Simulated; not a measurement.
# The cost of calculations on GeSiH3OCl3

GeSiH3OCl3 (SMILES [OH][Ge]([Cl])([Cl])[SiH2]Cl) has 9 atoms, and is taken here as neutral and with spin multiplicity 1. A run at the r²SCAN-D4/def2-SVP level (133 basis functions) finished in 3.6 s, on 2 threads of an Arm Neoverse V2.

Neighbour distances include: Ge–Cl 2.16 Å, Ge–Si 2.40 Å, Ge–O 1.77 Å, Si–Cl 1.98 Å. Single points, computed with an electronic-structure code. Each one ran with 2 threads of an Arm Neoverse V2.
- r²SCAN-D4 (def2-SVP, 133 functions; no search from other starts): 3.6 s; energy −3823.29538 hartree, HOMO–LUMO gap 5.66 eV
- HF (STO-3G, 62 functions): 0.40 s; energy −3776.89013 hartree

No ratio is drawn from the two times, since the runs differ in settings.

The r²SCAN-D4/def2-SVP run was launched with `dft run input.yaml --threads 2 --pin off --max-ram 6090MiB --events-out events.jsonl --progress --plain --runs-dir runs`.

Times are wall-clock times, each measured once on a shared host, where other jobs can slow it. The times of the program are those of a development build of December 2026. Unless noted, its times include a search for a lower state from other starts. The results hold for the settings shown, and need not be converged.
